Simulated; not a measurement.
# C2H5B3: results and run times by method

C2H5B3 has 10 atoms, and is taken here as neutral and with spin multiplicity 3, which need not be its ground state. A run at the PBE0-D4/def2-TZVP level (185 basis functions) finished in 1.4 s, on 4 threads of an AMD EPYC 9R45 (Zen 5).

Neighbour distances include: C–C 1.59 Å, B–C 1.54 to 1.70 Å, B–B 1.62 to 1.69 Å, C–H 1.09 Å. Single points, run with an electronic-structure code. Settings: def2-TZVP (185 functions); unrestricted; no search from other starts. Each run used 4 threads of an AMD EPYC 9R45 (Zen 5).

| Method | Energy (hartree) | Wall time | Notes |
| --- | --- | --- | --- |
| PBE-D4 | −153.35603 | 1.1 s | started from an earlier run |
| r²SCAN-D4 | −153.48756 | 1.8 s | started from an earlier run |
| PBE0-D4 | −153.38368 | 1.4 s |  |

No ratio to PBE-D4 is drawn for r²SCAN-D4 or PBE0-D4, because of different settings or a start from an earlier run.

The PBE0-D4 run was launched with `dft run in.yaml --threads 4 --pin off --events-out ev --progress --plain --max-ram 3916MiB`.

Times are wall-clock times, each measured once on a host shared with other jobs, which makes it rough. The program was a development build of December 2026, and later builds may differ in speed. The results hold for the settings shown, and need not be converged.
